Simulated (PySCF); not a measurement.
# Timings for C5H6F2: PBE, PBE0 and more

C5H6F2 (SMILES CC(F)C1C=C1F) has 13 atoms, and is taken here as neutral and with spin multiplicity 1. An NMR calculation at the PBE0/def2-SVP level (128 basis functions) finished in 12 s in PySCF, on 1 thread of an Arm Neoverse V1.

Neighbour distances: C–F 1.30 to 1.38 Å, C–C 1.29 to 1.54 Å, C–H 1.08 to 1.11 Å. NMR calculations, run with PySCF 2.14.0 (with in-house routines). Settings: density fitting. Each run used 1 thread of an Arm Neoverse V1.

| Method | Basis | Mean C shielding (ppm) | Mean H shielding (ppm) | HOMO–LUMO gap (eV) | Wall time | Notes |
| --- | --- | --- | --- | --- | --- | --- |
| BLYP | pcSseg-1 (149 functions) | 95.1 | 28.76 | 5.37 | 19 s |  |
| PBE | pcSseg-1 (149 functions) | 100.7 | 28.59 | 5.38 | 20 s |  |
| BHandHLYP | pcSseg-1 (149 functions) | 105.8 | 28.78 | 9.96 | 13 s |  |
| PBE0 | def2-SVP (128 functions) | 120.2 | 28.92 | 7.75 | 12 s | also field gradients |

At the same numerical settings on the same kind of machine, BHandHLYP/pcSseg-1 took about 0.62 times as long as PBE/pcSseg-1. A ratio under one can come from fewer iterations or a quieter host. No ratio to PBE/pcSseg-1 is drawn for PBE0/def2-SVP, since the runs differ in settings.

Each time is the wall time of a single run on a shared host, where other jobs can slow it. Results belong to these settings; their convergence is not shown here.
